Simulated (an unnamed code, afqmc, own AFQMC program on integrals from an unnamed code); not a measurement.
ZrF at 15 levels of theory: results, times and hardware

ZrF has 2 atoms, and is taken here with a charge of +1 and with spin multiplicity 3, which need not be its ground state. A run at the CCSDT(Q)/def2-TZVPP level (87 basis functions) finished in 35 s in the unnamed code, on one NVIDIA H100 GPU and 2 threads of an AMD EPYC 7R13 (Zen 3).

Neighbour distances: Zr–F 1.86 Å. Single points, computed with the unnamed code. Settings: unrestricted; core potential.

Method    Basis                       Energy (hartree)  Correlation energy (hartree)  Wall time  Hardware                                            Notes
BLYP      def2-QZVPP (138 functions)  −146.63887        –                             4.8 s      1 × NVIDIA H100 + 2 threads, AMD EPYC 7R13 (Zen 3)
PBE       def2-QZVPP (138 functions)  −146.58288        –                             6.5 s      1 × NVIDIA H100 + 2 threads, AMD EPYC 7R13 (Zen 3)
B97M-V    def2-QZVPP (138 functions)  −146.64099        –                             11 s       1 × NVIDIA H100 + 2 threads, AMD EPYC 7R13 (Zen 3)
r²SCAN    def2-QZVPP (138 functions)  −146.64976        –                             9.0 s      1 × NVIDIA H100 + 2 threads, AMD EPYC 7R13 (Zen 3)
HF        def2-QZVPP (138 functions)  −145.81345        –                             14 s       1 thread, AMD EPYC 7R13 (Zen 3)
B3LYP     def2-QZVPP (138 functions)  −146.68119        –                             6.0 s      1 × NVIDIA H100 + 2 threads, AMD EPYC 7R13 (Zen 3)
PBE0      def2-QZVPP (138 functions)  −146.55788        –                             4.8 s      1 × NVIDIA H100 + 2 threads, AMD EPYC 7R13 (Zen 3)
ωB97M-V   def2-QZVPP (138 functions)  −146.55831        –                             6.5 s      1 × NVIDIA H100 + 2 threads, AMD EPYC 7R13 (Zen 3)
B2PLYP    def2-QZVPP (138 functions)  −146.47076        –                             3.2 s      1 × NVIDIA H100 + 2 threads, AMD EPYC 7R13 (Zen 3)  5 frozen orbitals
MP2       def2-SVP (45 functions)     −146.02030        −0.35548                      1.9 s      1 thread, Arm Neoverse V1                           no frozen orbitals; no search from other starts; also forces
RPA@PBE   def2-TZVPP (87 functions)   −146.26021        −0.49017                      23 s       1 thread, AMD EPYC 7R13 (Zen 3)                     5 frozen orbitals
CCSD(T)   def2-QZVPP (138 functions)  −146.14687        −0.33342                      19 s       1 × NVIDIA H100 + 2 threads, AMD EPYC 7R13 (Zen 3)  5 frozen orbitals
CCSDT     def2-SVP (45 functions)     −145.90054        −0.23572                      2.7 min    1 thread, Arm Neoverse V1                           5 frozen orbitals; no search from other starts; also forces
CCSDT(Q)  def2-TZVPP (87 functions)   −146.11478        −0.30865                      35 s       1 × NVIDIA H100 + 2 threads, AMD EPYC 7R13 (Zen 3)  5 frozen orbitals

No ratio to PBE/def2-QZVPP is drawn for the higher levels, because of different hardware or settings or searches for a lower state.

Another geometry was used too. Neighbour distances: Zr–F 1.89 Å. Single point, run with afqmc (an in-house AFQMC program). Settings: def2-TZVP (71 functions); unrestricted; 10 correlated electrons; integrals made beforehand. AFQMC/HF (phaseless, with the HF trial state; statistical error 0.94 millihartree). Result: energy −146.10884 hartree.

The CCSDT(Q)/def2-TZVPP run was launched with:
    dft run in.yaml --threads 2 --pin off --events-out ev --progress --plain --max-ram 23808MiB --backend cuda --devices 0, --max-vram 18GiB

Each time is the wall time of a single run on a shared host, where other jobs can slow it. Other jobs may have used the GPU too. The unnamed code was a development build of December 2026, and later builds may differ in speed. Unless noted, its times include a search for a lower state from other starts. The results hold for the settings shown, and need not be converged.
